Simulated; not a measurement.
# What PBE and MP2 cost for Re2Te3

Re2Te3 has 5 atoms, and is taken here as neutral and with spin multiplicity 1. A run at the MP2/def2-TZVP level (230 basis functions) needed 43 s, on 4 threads of an Arm Neoverse V1, building on an earlier run. Every run below took under a minute.

Neighbour distances: Re–Re 2.22 Å, Re–Te 2.49 to 2.63 Å. Single points, computed with an electronic-structure code. Settings: def2-TZVP (230 functions); no search from other starts; core potential; started from an earlier run. Hardware for each run: 4 threads of an Arm Neoverse V1.

| Method | Energy (hartree) | Correlation energy (hartree) | HOMO–LUMO gap (eV) | Dipole (D) | Wall time | Notes |
| --- | --- | --- | --- | --- | --- | --- |
| PBE-D4 | −960.89688 | – | 0.39 | 1.64 | 7.0 s | also forces |
| r²SCAN-D4 | −961.17590 | – | 0.44 | – | 13 s |  |
| HF | −955.99338 | – | 6.65 | – | 27 s |  |
| HSE06-D4 | −960.77246 | – | 0.93 | – | 11 s |  |
| PBE0-D4 | −960.77441 | – | 1.65 | – | 17 s |  |
| r²SCAN0-D4 | −960.91951 | – | 1.69 | – | 25 s |  |
| MP2 | −958.42397 | −2.43056 | – | – | 43 s | 12 frozen orbitals |

No ratio to PBE-D4 is drawn for the higher levels, since the runs differ in settings.

The MP2 run was launched with `dft run in.yaml --threads 4 --pin off --events-out ev --progress --plain --max-ram 4787MiB`.

Each time is the wall time of a single run on a host shared with other jobs, which makes it rough. The program was a development build of December 2026, and later builds may differ in speed. The results hold for the settings shown, and need not be converged.
